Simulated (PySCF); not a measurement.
# CH4HgO at 4 levels of theory: results, times and hardware

CH4HgO has 7 atoms, and is taken here with a charge of +2 and with spin multiplicity 1. A run at the CAM-B3LYP level (80 basis functions) took 3.6 s in PySCF, on 2 threads of an Arm Neoverse V1, building on an earlier run.

Neighbour distances: Hg–O 2.17 Å, C–O 1.50 Å, O–H 0.99 Å, C–H 1.10 to 1.12 Å. Single points with forces, run with PySCF 2.14.0. Settings: Hg def2-SVP with ECP60, O def2-SVP, H def2-SVP, C def2-SVP (80 functions); density fitting; started from an earlier run. Each one ran with 2 threads of an Arm Neoverse V1.

| Method | Energy (hartree) | HOMO–LUMO gap (eV) | Wall time |
| --- | --- | --- | --- |
| PBE | −268.16147 | 1.15 | 3.4 s |
| TPSS | −268.24751 | 1.35 | 4.7 s |
| HF | −266.69717 | 9.91 | 0.90 s |
| CAM-B3LYP | −268.16343 | 5.33 | 3.6 s |

No ratio to PBE is drawn for TPSS or CAM-B3LYP, because of a start from an earlier run.

The CAM-B3LYP run was launched with `OMP_NUM_THREADS=2 python run.py`.

Times are wall-clock times, each measured once on a shared host, where other jobs can slow it. Results belong to these settings; their convergence is not shown here.
